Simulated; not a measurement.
# Timings for Zn47SiO48: PBEsol and r²SCAN

The system is a supercell of composition Zn47SiO48 with a charge of +1 per cell. A run at the r²SCAN level (96 atoms, 1×1×1 shifted k mesh) took 8.5 s, on one NVIDIA GB200 GPU and 8 threads of an Arm Neoverse V2. Every run below took under ten seconds.

Cell: 96 atoms, edges of 9.690, 11.189 and 10.429 Å, angles of 90°, 11.78 Å³ per atom. Single point with forces, populations and analysis of states, run with an electronic-structure code. Settings: plane waves to 500 eV with PAW; a 1×1×1 shifted k mesh; spin-polarised; symmetry off. r²SCAN took 8.5 s on one NVIDIA GB200 GPU and 8 threads of an Arm Neoverse V2. Result: no gap, largest force 0.350 eV/Å.

Starting cell: 96 atoms, edges of 9.690, 11.189 and 10.429 Å, angles of 90°, 11.78 Å³ per atom. Its atoms' positions may differ from those above. Relaxation of the atoms, computed with an electronic-structure code. Further output: populations. Settings: plane waves to 420 eV with PAW; a 1×1×1 shifted k mesh; spin-polarised; symmetry off. PBEsol took 9.3 s on one NVIDIA GB200 GPU and 8 threads of an Arm Neoverse V2. Result: no gap.

The r²SCAN run was launched with `dft run in.yaml --threads 8 --pin off --max-ram 118750MiB --runs-dir r --events-out ev --progress --plain --backend cuda --devices 0, --max-vram 170GiB`.

Each time is the wall time of a single run on a shared host, where other jobs can slow it. Other jobs may have used the GPU too. The program was a development build of December 2026, and later builds may differ in speed. With spin, its times can include a search for a lower state. The 1×1×1 mesh is coarse, and a denser one would cost more. Some runs may not have reached the lowest state. The results hold for the settings shown, and need not be converged.
